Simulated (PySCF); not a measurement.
# Timings for C3H13AlBN: B3LYP and PBE0

C3H13AlBN (SMILES CB(C)[NH+](C)[AlH3-]) has 19 atoms, and is taken here as neutral and with spin multiplicity 1. An NMR calculation at the PBE0/def2-SVP level (153 basis functions) finished in 32 s in PySCF, on 1 thread of an Arm Neoverse V1. Every run below took under a minute.

Neighbour distances include: Al–N 2.13 Å, C–N 1.46 Å, B–N 1.43 Å, B–C 1.58 Å. NMR calculations, run with PySCF 2.14.0 (with in-house routines). Settings: density fitting. Each run used 1 thread of an Arm Neoverse V1.
- B3LYP (STO-3G, 47 functions): 4.3 s; mean C shielding 213.0 ppm, mean H shielding 31.52 ppm, HOMO–LUMO gap 6.66 eV
- PBE0 (def2-SVP, 153 functions; continuum solvent, chloroform): 32 s; mean C shielding 179.9 ppm, mean H shielding 29.52 ppm, HOMO–LUMO gap 7.72 eV

No cost ratio is given, since the runs differ in settings.

Each time is the wall time of a single run on a host shared with other jobs, which makes it rough. The results hold for the settings shown, and need not be converged.
